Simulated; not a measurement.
# CH2OSSi: results and run times by method

CH2OSSi has 6 atoms, and is taken here as neutral and with spin multiplicity 1. A run at the CCSD(T)/def2-TZVPP level (174 basis functions) needed 59 s, on 2 threads of an Arm Neoverse N1. Every run below took under a minute.

Neighbour distances include: Si–S 2.28 Å, Si–O 1.51 Å, C–S 1.80 Å, Si–C 1.67 Å. Single points, run with an electronic-structure code. Settings: def2-TZVPP (174 functions). Each one ran with 2 threads of an Arm Neoverse N1.
- PBE-D4: 3.0 s; energy −801.79545 hartree
- r²SCAN-D4: 7.0 s; energy −802.11930 hartree
- B3LYP-D4: 4.5 s; energy −802.27158 hartree
- PBE0-D4: 4.1 s; energy −801.84378 hartree, HOMO–LUMO gap 5.03 eV
- ωB97M-V: 14 s; energy −802.15265 hartree
- CCSD(T) (12 frozen orbitals): 59 s; energy −801.09178 hartree, correlation energy −0.74388 hartree

On like hardware and at like settings, r²SCAN-D4 took about 2.4 times as long as PBE-D4, ωB97M-V about 4.6 times and CCSD(T) about 20 times.

The CCSD(T) run was launched with `dft run in.yaml --threads 2 --pin off --events-out ev --progress --plain --max-ram 4352MiB`.

Times are wall-clock times, each measured once on a host shared with other jobs, which makes it rough. The program was a development build of December 2026, and later builds may differ in speed. Unless noted, its times include a search for a lower state from other starts. Results belong to these settings; their convergence is not shown here.
